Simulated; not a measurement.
# How long does HSE06 take for SrHf7O16?

The system is a supercell of composition SrHf7O16 with a charge of −1 per cell. A run at the HSE06 level (24 atoms, 1×1×1 shifted k mesh) needed 39 s, on one NVIDIA H100 GPU and 2 threads of an AMD EPYC 7R13 (Zen 3), building on an earlier run. Every run below took under a minute.

Cell: 24 atoms, edges of 7.192, 7.352 and 7.330 Å, angles of 58.7°, 60.8° and 60.5°, 11.41 Å³ per atom. Single points with forces, run with an electronic-structure code. Settings: a 1×1×1 shifted k mesh; spin-polarised; total moment held. Each run used one NVIDIA H100 GPU and 2 threads of an AMD EPYC 7R13 (Zen 3).

| Method | Basis | Gap (eV) | Largest force (eV/Å) | Net moment (μB) | Wall time | Notes |
| --- | --- | --- | --- | --- | --- | --- |
| PBE | PAW (an earlier set), 550 eV | 0.11 | 0.025 | 1.00 | 3.2 s |  |
| r²SCAN | PAW (an earlier set), 500 eV | 0.17 | 0.239 | 1.00 | 4.3 s |  |
| HSE06 | PAW (an earlier set), 420 eV | 0.87 | 0.975 | 1.00 | 39 s | started from an earlier run; also populations, field gradients and analysis of states |

No ratio to PBE is drawn for r²SCAN or HSE06, since the runs differ in settings. At one k point in this cell, the results of HSE06 may be off.

Times are wall-clock times, each measured once on a host shared with other jobs, which makes it rough. Other jobs may have used the GPU too. The times of the program are those of a development build of December 2026. With spin, its times can include a search for a lower state. Gaps lie between the cell's highest filled and lowest empty level on the k mesh. The 1×1×1 mesh is coarse, and a denser one would cost more. Results belong to these settings; their convergence is not shown here.
